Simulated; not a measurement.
# How long does r²SCAN take for LuZr?

The system is a crystal of composition LuZr. A run at the r²SCAN level (2 atoms, 12×12×6 k mesh) finished in 40 s, on 1 thread of an Arm Neoverse V2.

Cell: 2 atoms, space group P-6m2, edges of 3.372, 3.372 and 5.261 Å, angles of 90°, 90° and 120°, 25.90 Å³ per atom. Single points with forces and stress, run with an electronic-structure code. Settings: no spin polarisation.
- PBE (plane waves to 420 eV with PAW; 18×18×8 mesh; also analysis of states): 3.5 min on 1 thread of an Arm Neoverse N1; no gap, pressure −0.3 GPa
- r²SCAN (plane waves to 500 eV with PAW; 12×12×6 mesh; also Bader charges and fields on a grid): 40 s on 1 thread of an Arm Neoverse V2; no gap, pressure −0.2 GPa

No cost ratio is given, since the runs differ in hardware and settings.

Starting cell: 2 atoms, space group P-6m2, edges of 3.366, 3.366 and 5.280 Å, angles of 90°, 90° and 120°, 25.90 Å³ per atom. Relaxation at fixed volume, run with an electronic-structure code. Settings: plane waves to 500 eV with PAW; a 10×10×6 k mesh; no spin polarisation. r²SCAN took 14 s on 4 threads of an Arm Neoverse V1. Result: no gap.

The r²SCAN (single point) run was launched with `dft run input.yaml --threads 1 --pin off --max-ram 2560MiB --backend cpu --events-out ev --progress --plain --runs-dir out`.

Times are wall-clock times, each measured once on a host shared with other jobs, which makes it rough. The program was a development build of December 2026, and later builds may differ in speed. The results hold for the settings shown, and need not be converged.
